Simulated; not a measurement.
How long does HSE06 take for ScSi47C48H?

The system is a supercell of composition ScSi47C48H with a charge of +1 per cell. A run at the HSE06 level (97 atoms, 1×1×1 shifted k mesh) finished in 8.8 min, on 8 threads of an Intel Xeon Platinum 8259CL (Cascade Lake), building on an earlier run. Every run below took under ten minutes.

Cell: 97 atoms, edges of 10.718, 10.718 and 10.129 Å, angles of 90°, 90° and 120°, 10.39 Å³ per atom. Single points with forces, computed with an electronic-structure code. Settings: spin-polarised; total moment held. Each one ran with 8 threads of an Intel Xeon Platinum 8259CL (Cascade Lake).

Method  Basis                         k mesh         Gap (eV)  Largest force (eV/Å)  Net moment (μB)  Wall time  Notes
PBE     PAW (an earlier set), 420 eV  2×2×2 shifted  0.03      0.116                 1.00             1.9 min    started from an earlier run; also populations, field gradients and analysis of states
r²SCAN  PAW (an earlier set), 500 eV  1×1×1 shifted  0.17      0.438                 1.00             55 s
HSE06   PAW (an earlier set), 420 eV  1×1×1 shifted  –         0.394                 –                8.8 min    started from an earlier run; also populations, field gradients and analysis of states

No ratio to PBE is drawn for r²SCAN or HSE06, since the runs differ in settings. At one k point in this cell, the results of HSE06 may be off.

The HSE06 run was launched with:
    dft run input.yaml --threads 8 --pin off --max-ram 19783MiB --backend cpu --events-out ev --progress --plain --runs-dir out

Times are wall-clock times, each measured once on a host shared with other jobs, which makes it rough. The times of the program are those of a development build of December 2026. With spin, its times can include a search for a lower state. Gaps lie between the cell's highest filled and lowest empty level on the k mesh. The results hold for the settings shown, and need not be converged.
